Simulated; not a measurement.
# BSiH4SOCl at 11 levels of theory: results, times and hardware

BSiH4SOCl (SMILES O[SiH2]SBCl) has 9 atoms, and is taken here as neutral and with spin multiplicity 1. A run at the CCSD(T)/def2-TZVPP level (244 basis functions) finished in 1.9 min, on 4 threads of an Arm Neoverse V2. Every run below took under five minutes.

Neighbour distances include: Si–S 2.17 Å, Si–O 1.63 Å, B–Cl 1.76 Å, B–S 1.78 Å. Single points, computed with an electronic-structure code. Each one ran with 4 threads of an Arm Neoverse V2.

| Method | Basis | Energy (hartree) | Correlation energy (hartree) | HOMO–LUMO gap (eV) | Dipole (D) | Wall time | Notes |
| --- | --- | --- | --- | --- | --- | --- | --- |
| LDA | def2-TZVPP (244 functions) | −1245.72671 | – | 4.53 | – | 1.2 s |  |
| revPBE-D4 | def2-TZVPP (244 functions) | −1250.35293 | – | 4.69 | – | 2.0 s |  |
| B97M-V | def2-TZVPP (244 functions) | −1250.27808 | – | 5.30 | – | 9.0 s |  |
| r²SCAN-D4 | def2-TZVPP (244 functions) | −1250.44888 | – | 5.19 | 0.72 | 4.9 s | also forces |
| CAM-B3LYP-D4 | def2-TZVPP (244 functions) | −1250.57803 | – | 9.11 | – | 3.7 s |  |
| HSE06-D4 | def2-TZVPP (244 functions) | −1250.03334 | – | 5.94 | – | 3.6 s |  |
| PBE0-D4 | def2-TZVPP (244 functions) | −1250.06072 | – | 6.72 | – | 3.3 s |  |
| B2PLYP | def2-TZVPP (244 functions) | −1250.13127 | – | – | – | 5.0 s | 17 frozen orbitals |
| MP2 | def2-QZVPP (444 functions) | −1248.99886 | −0.89855 | – | – | 17 s | 17 frozen orbitals |
| RPA@PBE | def2-TZVPP (244 functions) | −1249.37603 | −1.37977 | – | – | 4.6 s | 17 frozen orbitals |
| CCSD(T) | def2-TZVPP (244 functions) | −1248.97898 | −0.91635 | – | – | 1.9 min | 17 frozen orbitals |

At the same numerical settings on the same kind of machine, B2PLYP/def2-TZVPP took about 4.0 times as long as LDA/def2-TZVPP, RPA@PBE/def2-TZVPP about 3.6 times and CCSD(T)/def2-TZVPP about 89 times. No ratio to LDA/def2-TZVPP is drawn for r²SCAN-D4/def2-TZVPP or MP2/def2-QZVPP, since the runs differ in settings.

The CCSD(T)/def2-TZVPP run was launched with `dft run in.yaml --threads 4 --pin off --events-out ev --progress --plain --max-ram 10444MiB`.

Times are wall-clock times, each measured once on a host shared with other jobs, which makes it rough. The program was a development build of December 2026, and later builds may differ in speed. Unless noted, its times include a search for a lower state from other starts. Results belong to these settings; their convergence is not shown here.
